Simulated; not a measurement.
C5H3BClN: results and run times by method

C5H3BClN (SMILES N#CC1=CB(Cl)C=C1) has 11 atoms, and is taken here as neutral and with spin multiplicity 1. A run at the CCSD(T)/def2-SVP level (131 basis functions) took 12 s, on 2 threads of an Intel Xeon 6975P-C (Granite Rapids).

Neighbour distances include: B–Cl 1.74 Å, C–N 1.17 Å, C–C 1.35 to 1.52 Å, B–C 1.57 to 1.58 Å. Single points, computed with an electronic-structure code. Each run used 2 threads of an Intel Xeon 6975P-C (Granite Rapids).

Method   Basis                       Energy (hartree)  Correlation energy (hartree)  Wall time  Notes
MP2      def2-TZVPP (301 functions)  −731.04913        −1.22687                      8.7 s      12 frozen orbitals
CCSD(T)  def2-SVP (131 functions)    −730.45102        −1.08444                      12 s       12 frozen orbitals

No ratio is drawn from the two times, since the runs differ in settings.

Another geometry was used too. Neighbour distances include: B–Cl 1.68 Å, C–N 1.15 Å, C–C 1.34 to 1.49 Å, B–C 1.58 Å. Single point, run with an electronic-structure code. Settings: def2-SVP (131 functions); no search from other starts. r²SCAN-D4 took 1.4 s on 2 threads of an Intel Xeon 6975P-C (Granite Rapids). Result: energy −731.58247 hartree, HOMO–LUMO gap 2.09 eV.

The CCSD(T)/def2-SVP run was launched with:
    dft run input.yaml --threads 2 --pin off --max-ram 5220MiB --events-out events.jsonl --progress --plain --runs-dir runs

Each time is the wall time of a single run on a shared host, where other jobs can slow it. The program was a development build of December 2026, and later builds may differ in speed. Unless noted, its times include a search for a lower state from other starts. The results hold for the settings shown, and need not be converged.
